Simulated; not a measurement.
# Zr8 at 2 levels of theory: results, times and hardware

The system is a slab of composition Zr8. A run at the r²SCAN+rVV10 level (8 atoms, 14×8×1 k mesh) needed 35 s, on 8 threads of an Intel Xeon 6975P-C (Granite Rapids). Every run below took under five minutes.

Starting cell: 8 atoms, edges of 3.090, 5.887 and 32.294 Å, angles of 90°. Relaxation of the atoms, run with an electronic-structure code. Further output: fields on a grid. Settings: plane waves to 420 eV with PAW (an earlier set); a 12×6×1 k mesh; no spin polarisation. PBE took 88 s on 4 threads of an Intel Xeon 6975P-C (Granite Rapids). Result: no gap.

Another structure of this composition: 8 atoms, edges of 3.038, 5.787 and 32.107 Å, angles of 90°. Single point with forces and fields on a grid, run with an electronic-structure code. Settings: plane waves to 500 eV with PAW (an earlier set); a 14×8×1 k mesh; no spin polarisation. r²SCAN+rVV10 took 35 s on 8 threads of an Intel Xeon 6975P-C (Granite Rapids). Result: no gap, largest force 0.504 eV/Å.

The forces show that the atoms are well away from equilibrium.

The r²SCAN+rVV10 run was launched with `dft run input.yaml --threads 8 --pin off --max-ram 24576MiB --backend cpu --events-out ev --progress --plain --runs-dir out`.

Each time is the wall time of a single run on a shared host, where other jobs can slow it. The program was a development build of December 2026, and later builds may differ in speed. The results hold for the settings shown, and need not be converged.
